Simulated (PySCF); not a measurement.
# What ωB97X-D and PBE0 cost for C12H10Se

C12H10Se (SMILES c1ccc([Se]c2ccccc2)cc1) has 23 atoms, and is taken here as neutral and with spin multiplicity 1. An NMR calculation at the PBE0/pcSseg-1 level (295 basis functions) needed 44 s in PySCF, on 2 threads of an Intel Xeon 6975P-C (Granite Rapids). Every run below took under a minute.

Neighbour distances: C–Se 1.91 Å, C–C 1.39 to 1.40 Å, C–H 1.09 Å. NMR calculations, computed with PySCF 2.14.0 (with in-house routines). Settings: pcSseg-1 (295 functions); density fitting. Each run used 2 threads of an Intel Xeon 6975P-C (Granite Rapids).

| Method | Mean C shielding (ppm) | Mean H shielding (ppm) | HOMO–LUMO gap (eV) | Wall time | Notes |
| --- | --- | --- | --- | --- | --- |
| PBE0 | 46.7 | 23.87 | 5.13 | 44 s | also field gradients |
| ωB97X-D | 45.9 | 23.96 | 8.58 | 59 s |  |

No cost ratio is given, since the runs differ in settings.

Times are wall-clock times, each measured once on a shared host, where other jobs can slow it. Results belong to these settings; their convergence is not shown here.
